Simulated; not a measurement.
# What PBE and CCSD(T) cost for B4

B4 has 4 atoms, and is taken here with a charge of −1 and with spin multiplicity 4, which need not be its ground state. A run at the CCSD(T)/def2-TZVPPD level (148 basis functions) needed 8.0 s, on 4 threads of an Arm Neoverse V1, building on an earlier run.

Neighbour distances: B–B 1.62 to 1.77 Å. Single points, run with an electronic-structure code. Settings: unrestricted; no search from other starts; started from an earlier run. Hardware for each run: 4 threads of an Arm Neoverse V1.

| Method | Basis | Energy (hartree) | Correlation energy (hartree) | Wall time | Notes |
| --- | --- | --- | --- | --- | --- |
| PBE-D4 | def2-TZVPD (148 functions) | −99.03713 | – | 2.4 s |  |
| r²SCAN-D4 | def2-TZVPD (148 functions) | −99.13614 | – | 4.7 s |  |
| HF | def2-TZVPD (148 functions) | −98.52228 | – | 1.1 s |  |
| HSE06-D4 | def2-TZVPD (148 functions) | −99.04493 | – | 2.9 s |  |
| PBE0-D4 | def2-TZVPD (148 functions) | −99.05225 | – | 2.9 s |  |
| ωB97M-V | def2-TZVPD (148 functions) | −99.13141 | – | 11 s |  |
| MP2 | def2-TZVPD (148 functions) | −98.85262 | −0.33033 | 0.85 s | 4 frozen orbitals |
| RPA@PBE | def2-TZVPD (148 functions) | −99.09359 | −0.60166 | 2.1 s | 4 frozen orbitals |
| CCSD(T) | def2-TZVPPD (148 functions) | −98.90307 | −0.38078 | 8.0 s | 4 frozen orbitals |

No ratio to PBE-D4/def2-TZVPD is drawn for the higher levels, because of different settings or a start from an earlier run. The highest filled level lies above zero in at least one run, where the extra charge is then held only by the finite basis.

The CCSD(T)/def2-TZVPPD run was launched with `dft run in.yaml --threads 4 --pin off --events-out ev --progress --plain --max-ram 3916MiB`.

Each time is the wall time of a single run on a host shared with other jobs, which makes it rough. The times of the program are those of a development build of December 2026. The results hold for the settings shown, and need not be converged.
